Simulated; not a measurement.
# What HF and r²SCAN cost for CH5AlCl2Si

CH5AlCl2Si (SMILES C[Si+](Cl)[AlH2-][Cl]) has 10 atoms, and is taken here as neutral and with spin multiplicity 1. A run at the r²SCAN-D4/def2-SVP level (111 basis functions) finished in 2.0 s, on 2 threads of an Arm Neoverse V2.

Neighbour distances include: Si–Cl 2.01 Å, Al–Cl 2.03 Å, Al–Si 2.51 Å, Si–C 1.92 Å. Single points, computed with an electronic-structure code. Each one ran with 2 threads of an Arm Neoverse V2.
- r²SCAN-D4 (def2-SVP, 111 functions; no search from other starts): 2.0 s; energy −1492.88414 hartree
- HF (STO-3G, 46 functions): 0.16 s; energy −1474.20064 hartree

No ratio is drawn from the two times, since the runs differ in settings.

The r²SCAN-D4/def2-SVP run was launched with `dft run input.yaml --threads 2 --pin off --max-ram 4350MiB --events-out events.jsonl --progress --plain --runs-dir runs`.

Times are wall-clock times, each measured once on a host shared with other jobs, which makes it rough. The program was a development build of December 2026, and later builds may differ in speed. Unless noted, its times include a search for a lower state from other starts. Results belong to these settings; their convergence is not shown here.
